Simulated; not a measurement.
# CAgIO: results and run times by method

CAgIO has 4 atoms, and is taken here as neutral and with spin multiplicity 3, which need not be its ground state. A run at the PBE0-D4/def2-TZVP level (152 basis functions) needed 39 s, on 4 threads of an Arm Neoverse V2.

Neighbour distances: Ag–I 2.56 Å, Ag–C 2.04 Å, C–O 1.13 Å. Single points, computed with an electronic-structure code. Settings: def2-TZVP (152 functions); unrestricted; no search from other starts; core potential. Hardware for each run: 4 threads of an Arm Neoverse V2.
- PBE-D4 (started from an earlier run): 11 s; energy −557.88342 hartree
- r²SCAN-D4 (started from an earlier run): 27 s; energy −558.10876 hartree
- PBE0-D4: 39 s; energy −557.87753 hartree

No ratio to PBE-D4 is drawn for r²SCAN-D4 or PBE0-D4, because of different settings or a start from an earlier run.

The PBE0-D4 run was launched with `dft run in.yaml --threads 4 --pin off --events-out ev --progress --plain --max-ram 3916MiB`.

Times are wall-clock times, each measured once on a shared host, where other jobs can slow it. The program was a development build of December 2026, and later builds may differ in speed. The results hold for the settings shown, and need not be converged.
